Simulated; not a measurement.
# Timings for Re3Ir: PBE and r²SCAN

The system is a crystal of composition Re3Ir. A relaxation of cell and atoms at the r²SCAN level (4 atoms, 12×12×12 k mesh) needed 94 s, on 1 thread of an Arm Neoverse V2. Every run below took under five minutes.

Starting cell: 4 atoms, space group Pm-3m, edges of 3.896 Å, angles of 90°, 14.79 Å³ per atom. Relaxations of cell and atoms, run with an electronic-structure code. Settings: a 12×12×12 k mesh; no spin polarisation.

| Method | Basis | Relaxed volume (Å³/atom) | Gap (eV) | Wall time | Hardware |
| --- | --- | --- | --- | --- | --- |
| PBE | PAW, 420 eV | 14.77 | none | 25 s | 1 thread, AMD EPYC 7R43 (Zen 3) |
| r²SCAN | PAW, 500 eV | 14.51 | none | 94 s | 1 thread, Arm Neoverse V2 |

No ratio is drawn from the two times, since the runs differ in hardware and settings.

The r²SCAN run was launched with `dft run input.yaml --threads 1 --pin off --max-ram 2560MiB --backend cpu --events-out ev --progress --plain --runs-dir out`.

Each time is the wall time of a single run on a host shared with other jobs, which makes it rough. The program was a development build of December 2026, and later builds may differ in speed. The results hold for the settings shown, and need not be converged.
